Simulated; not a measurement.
# The cost of calculations on Cd2H4O2

Cd2H4O2 has 8 atoms, and is taken here with a charge of −1 and with spin multiplicity 2. A run at the PBE0-D4/def2-TZVPD level (196 basis functions) finished in 23 s, on 4 threads of an Intel Xeon at 2.5 GHz, building on an earlier run.

Neighbour distances: Cd–Cd 3.44 Å, Cd–O 2.16 Å, Cd–H 1.67 Å, O–H 0.96 Å. Single points, computed with an electronic-structure code. Settings: def2-TZVPD (196 functions); unrestricted; no search from other starts; core potential; started from an earlier run. Each run used 4 threads of an Intel Xeon at 2.5 GHz.
- PBE-D4: 12 s; energy −488.32513 hartree
- r²SCAN-D4: 23 s; energy −488.51884 hartree
- PBE0-D4: 23 s; energy −488.29399 hartree

No ratio to PBE-D4 is drawn for r²SCAN-D4 or PBE0-D4, because of a start from an earlier run. The highest filled level lies above zero in at least one run, where the extra charge is then held only by the finite basis.

The PBE0-D4 run was launched with `dft run in.yaml --threads 4 --pin off --events-out ev --progress --plain --max-ram 3916MiB`.

Each time is the wall time of a single run on a shared host, where other jobs can slow it. The program was a development build of December 2026, and later builds may differ in speed. The results hold for the settings shown, and need not be converged.
